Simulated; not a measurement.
# Zn4SeO3 at 2 levels of theory: results, times and hardware

The system is a crystal of composition Zn4SeO3. A run at the r²SCAN level (16 atoms, 6×6×6 k mesh) needed 3.5 min, on 1 thread of an Intel Xeon at 2.5 GHz (Skylake/Cascade Lake). Every run below took under five minutes.

Cell: 16 atoms, space group P6_3mc, edges of 6.936, 6.936 and 5.606 Å, angles of 90°, 90° and 120°, 14.60 Å³ per atom. Single points, run with an electronic-structure code. Settings: a 6×6×6 k mesh; no spin polarisation. Each one ran with 1 thread of an Intel Xeon at 2.5 GHz (Skylake/Cascade Lake).

| Method | Basis | Gap (eV) | Pressure (GPa) | Largest force (eV/Å) | Wall time | Notes |
| --- | --- | --- | --- | --- | --- | --- |
| PBE | PAW, 420 eV | 0.59 | – | – | 3.0 min | started from an earlier run; also analysis of states |
| r²SCAN | PAW, 500 eV | 1.07 | −4.5 | 0.084 | 3.5 min | also forces and stress |

No ratio is drawn from the two times, since the runs differ in settings.

The r²SCAN run was launched with `dft run input.yaml --threads 1 --pin off --max-ram 2560MiB --backend cpu --events-out ev --progress --plain --runs-dir out`.

Each time is the wall time of a single run on a shared host, where other jobs can slow it. The program was a development build of December 2026, and later builds may differ in speed. Gaps are read on the k mesh, which can miss the band edges. The results hold for the settings shown, and need not be converged.
